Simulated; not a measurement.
# Timings for CH7LiN2Si: r²SCAN and PBE0

CH7LiN2Si has 12 atoms, and is taken here as neutral and with spin multiplicity 3, which need not be its ground state. A run at the PBE0/def2-TZVPD level (234 basis functions) finished in 25 s, on 2 threads of an Arm Neoverse V1. Every run below took under a minute.

Neighbour distances include: Si–N 1.69 to 1.84 Å, Si–C 1.89 Å, Li–Si 2.51 Å, Li–N 1.79 to 2.02 Å. Single point, computed with an electronic-structure code. Settings: def2-TZVPD (234 functions); unrestricted. PBE0 took 25 s on 2 threads of an Arm Neoverse V1. Result: energy −448.54497 hartree.

Another geometry was used too. Neighbour distances include: Si–N 1.68 to 1.80 Å, Si–C 1.90 Å, Li–Si 2.61 Å, Li–N 1.82 to 2.12 Å. Single point, run with an electronic-structure code. Settings: def2-SVP (104 functions); unrestricted; no search from other starts. r²SCAN-D4 took 4.5 s on 2 threads of an Arm Neoverse V1. Result: energy −448.46211 hartree.

The PBE0/def2-TZVPD run was launched with `dft run input.yaml --threads 2 --pin off --max-ram 4350MiB --events-out events.jsonl --progress --plain --runs-dir runs`.

Times are wall-clock times, each measured once on a shared host, where other jobs can slow it. The program was a development build of December 2026, and later builds may differ in speed. Unless noted, its times include a search for a lower state from other starts. Results belong to these settings; their convergence is not shown here.
